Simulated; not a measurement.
# W2Si5 at 6 levels of theory: results, times and hardware

W2Si5 has 7 atoms, and is taken here as neutral and with spin multiplicity 1. A run at the CCSD(T)/def2-SVP level (154 basis functions) finished in 75 s, on 4 threads of an Arm Neoverse V2, building on an earlier run. Every run below took under five minutes.

Neighbour distances: W–W 2.26 Å, W–Si 2.46 to 3.34 Å, Si–Si 2.25 to 2.67 Å. Single points, run with an electronic-structure code. Settings: no search from other starts; core potential; started from an earlier run. Each run used 4 threads of an Arm Neoverse V2.

| Method | Basis | Energy (hartree) | Correlation energy (hartree) | HOMO–LUMO gap (eV) | Dipole (D) | Wall time | Notes |
| --- | --- | --- | --- | --- | --- | --- | --- |
| PBE-D4 | def2-TZVP (265 functions) | −1581.08664 | – | 1.27 | 4.93 | 7.5 s | also forces |
| r²SCAN-D4 | def2-TZVP (265 functions) | −1581.60941 | – | 1.48 | – | 15 s |  |
| PBE0-D4 | def2-TZVP (265 functions) | −1581.05351 | – | 2.57 | – | 13 s |  |
| r²SCANh-D4 | def2-TZVP (265 functions) | −1581.53994 | – | 1.97 | – | 19 s |  |
| PBE-QIDH | def2-TZVP (265 functions) | −1580.39646 | – | – | – | 28 s | 25 frozen orbitals |
| CCSD(T) | def2-SVP (154 functions) | −1577.99203 | −1.30796 | – | – | 75 s | 25 frozen orbitals |

No ratio to PBE-D4/def2-TZVP is drawn for the higher levels, since the runs differ in settings. The T1 diagnostic reaches 0.047, so coupled cluster is less dependable here than usual.

The CCSD(T)/def2-SVP run was launched with `dft run in.yaml --threads 4 --pin off --events-out ev --progress --plain --max-ram 4787MiB`.

Each time is the wall time of a single run on a shared host, where other jobs can slow it. The times of the program are those of a development build of December 2026. The results hold for the settings shown, and need not be converged.
